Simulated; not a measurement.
# What HF and r²SCAN cost for C4H2ClNO2

C4H2ClNO2 (SMILES O=Cc1conc1Cl) has 10 atoms, and is taken here as neutral and with spin multiplicity 1. A run at the r²SCAN-D4/def2-SVP level (126 basis functions) finished in 3.0 s, on 2 threads of an Arm Neoverse V2. Every run below took under ten seconds.

Neighbour distances include: C–Cl 1.68 Å, N–O 1.35 Å, C–O 1.20 to 1.32 Å, C–N 1.31 Å. Single points, run with an electronic-structure code. Each one ran with 2 threads of an Arm Neoverse V2.

| Method | Basis | Energy (hartree) | Wall time | Notes |
| --- | --- | --- | --- | --- |
| r²SCAN-D4 | def2-SVP (126 functions) | −818.32380 | 3.0 s | no search from other starts |
| HF | STO-3G (46 functions) | −806.70538 | 0.26 s |  |

No cost ratio is given, since the runs differ in settings.

The r²SCAN-D4/def2-SVP run was launched with `dft run input.yaml --threads 2 --pin off --max-ram 4350MiB --events-out events.jsonl --progress --plain --runs-dir runs`.

Each time is the wall time of a single run on a shared host, where other jobs can slow it. The program was a development build of December 2026, and later builds may differ in speed. Unless noted, its times include a search for a lower state from other starts. Results belong to these settings; their convergence is not shown here.
